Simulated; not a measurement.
# What PBE and r²SCAN cost for TaC

The system is a crystal of composition TaC. A run at the r²SCAN level (4 atoms, 18×18×10 k mesh) took 57 s, on 1 thread of an AMD EPYC 9R45 (Zen 5). Every run below took under a minute.

Cell: 4 atoms, space group P6_3/mmc, edges of 3.107, 3.107 and 5.358 Å, angles of 90°, 90° and 120°, 11.19 Å³ per atom. Single points with forces, stress, bands on a path, DOS, Bader charges, populations and fields on a grid, run with an electronic-structure code. Settings: an 18×18×10 k mesh; no spin polarisation. Hardware for each run: 1 thread of an AMD EPYC 9R45 (Zen 5).

| Method | Basis | Gap (eV) | Pressure (GPa) | Wall time |
| --- | --- | --- | --- | --- |
| PBE | PAW, 420 eV | none | 0.0 | 50 s |
| r²SCAN | PAW, 500 eV | none | −3.1 | 57 s |

No ratio is drawn from the two times, since the runs differ in settings.

The r²SCAN run was launched with `dft run input.yaml --threads 1 --pin off --max-ram 2560MiB --backend cpu --events-out ev --progress --plain --runs-dir out`.

Each time is the wall time of a single run on a shared host, where other jobs can slow it. The times of the program are those of a development build of December 2026. Results belong to these settings; their convergence is not shown here.
